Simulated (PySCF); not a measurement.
# The cost of calculations on B2N2H8O

B2N2H8O (SMILES O[BH-]1[NH2+][BH2-][NH2+]1) has 13 atoms, and is taken here as neutral and with spin multiplicity 1. An NMR calculation at the B3LYP/pcSseg-2 level (292 basis functions) finished in 31 s in PySCF, on 1 thread of an Arm Neoverse V2.

Neighbour distances include: B–O 1.42 Å, B–N 1.59 to 1.61 Å, O–H 0.96 Å, N–H 1.02 Å. NMR calculations, computed with PySCF 2.14.0 (with in-house routines). Settings: pcSseg-2 (292 functions); density fitting. Each run used 1 thread of an Arm Neoverse V2.

| Method | Mean H shielding (ppm) | HOMO–LUMO gap (eV) | Wall time |
| --- | --- | --- | --- |
| B97-D | 29.16 | 6.29 | 44 s |
| PBE | 28.89 | 6.13 | 44 s |
| B3LYP | 29.16 | 7.77 | 31 s |
| PBE0 | 29.00 | 8.28 | 32 s |
| mPW1PW91 | 29.06 | 8.29 | 33 s |

On like hardware and at like settings, PBE0 took about 0.74 times as long as PBE. A ratio under one can come from fewer iterations or a quieter host.

Each time is the wall time of a single run on a host shared with other jobs, which makes it rough. The results hold for the settings shown, and need not be converged.
